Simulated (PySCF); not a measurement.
# What PBE0 and B3LYP cost for Si4S4Cl8

Si4S4Cl8 has 16 atoms, and is taken here as neutral and with spin multiplicity 1. An NMR calculation at the B3LYP/pcSseg-1 level (384 basis functions) needed 2.8 min in PySCF, on 2 threads of an Intel Xeon Platinum 8375C (Ice Lake). Every run below took under five minutes.

Neighbour distances: Si–Cl 2.04 Å, Si–S 2.13 to 2.14 Å. NMR calculations, run with PySCF 2.14.0 (with in-house routines). Settings: pcSseg-1 (384 functions); density fitting. Each run used 2 threads of an Intel Xeon Platinum 8375C (Ice Lake).

| Method | HOMO–LUMO gap (eV) | Wall time | Notes |
| --- | --- | --- | --- |
| B3LYP | 6.41 | 2.8 min |  |
| PBE0 | 6.85 | 3.3 min | also field gradients and fields on a grid |

No ratio is drawn from the two times, since the runs differ in settings.

Times are wall-clock times, each measured once on a host shared with other jobs, which makes it rough. Results belong to these settings; their convergence is not shown here.
